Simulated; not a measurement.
# BiN at 3 levels of theory: results, times and hardware

The system is a crystal of composition BiN. A run at the r²SCAN level (4 atoms, 8×8×6 k mesh) took 8.3 s, on 2 threads of an Arm Neoverse V2.

Cell: 4 atoms, space group P4/nmm, edges of 4.052, 4.052 and 5.312 Å, angles of 90°, 21.81 Å³ per atom. Single points with forces, stress and populations, computed with an electronic-structure code. Settings: an 8×8×6 k mesh; no spin polarisation. Each one ran with 2 threads of an Arm Neoverse V2.

| Method | Basis | Gap (eV) | Pressure (GPa) | Largest force (eV/Å) | Wall time | Notes |
| --- | --- | --- | --- | --- | --- | --- |
| LDA | PAW, 420 eV | none | −5.2 | 0.556 | 3.6 s |  |
| PBEsol | PAW, 420 eV | none | −3.2 | 0.315 | 3.5 s |  |
| r²SCAN | PAW, 500 eV | none | −2.9 | 0.357 | 8.3 s | also fields on a grid |

No ratio to LDA is drawn for r²SCAN, since the runs differ in settings.

The r²SCAN run was launched with `dft run input.yaml --threads 2 --pin off --max-ram 2662MiB --backend cpu --events-out ev --progress --plain --runs-dir out`.

Times are wall-clock times, each measured once on a shared host, where other jobs can slow it. The times of the program are those of a development build of December 2026. The results hold for the settings shown, and need not be converged.
